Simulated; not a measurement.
# The cost of calculations on Si5S9

Si5S9 has 14 atoms, and is taken here with a charge of −1 and with spin multiplicity 2. A run at the PBE0-D4/def2-SVP level (252 basis functions) took 34 s, on 4 threads of an Arm Neoverse V2, building on an earlier run. Every run below took under a minute.

Neighbour distances: Si–S 1.98 to 2.25 Å. Single points, run with an electronic-structure code. Settings: def2-SVP (252 functions); unrestricted; no search from other starts; started from an earlier run. Hardware for each run: 4 threads of an Arm Neoverse V2.

| Method | Energy (hartree) | Wall time |
| --- | --- | --- |
| PBE-D4 | −5027.97993 | 15 s |
| PBE0-D4 | −5028.38851 | 34 s |

No ratio is drawn from the two times, because of a start from an earlier run.

The PBE0-D4 run was launched with `dft run in.yaml --threads 4 --pin off --events-out ev --progress --plain --max-ram 6963MiB`.

Each time is the wall time of a single run on a shared host, where other jobs can slow it. The program was a development build of December 2026, and later builds may differ in speed. Results belong to these settings; their convergence is not shown here.
